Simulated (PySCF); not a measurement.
# How long does B3LYP take for C2H2F3O?

C2H2F3O (SMILES [O-]CC(F)(F)F) has 8 atoms, and is taken here with a charge of −1 and with spin multiplicity 1. A run at the B3LYP-D3(BJ)/ma-def2-TZVP level (222 basis functions) finished in 16 s in PySCF, on 1 thread of an Arm Neoverse N1.

Neighbour distances: C–F 1.35 to 1.36 Å, C–O 1.29 Å, C–C 1.54 Å, C–H 1.16 Å. Single points, computed with PySCF 2.14.0 (with in-house routines). Settings: ma-def2-TZVP (222 functions); density fitting. Each run used 1 thread of an Arm Neoverse N1.

| Method | Energy (hartree) | HOMO–LUMO gap (eV) | Wall time |
| --- | --- | --- | --- |
| B3LYP-D3(BJ) | −452.39817 | 3.72 | 16 s |
| BHandHLYP | −452.18840 | 5.76 | 13 s |
| PBE0-D3(BJ) | −451.93815 | 4.11 | 16 s |

Times are wall-clock times, each measured once on a shared host, where other jobs can slow it. The results hold for the settings shown, and need not be converged.
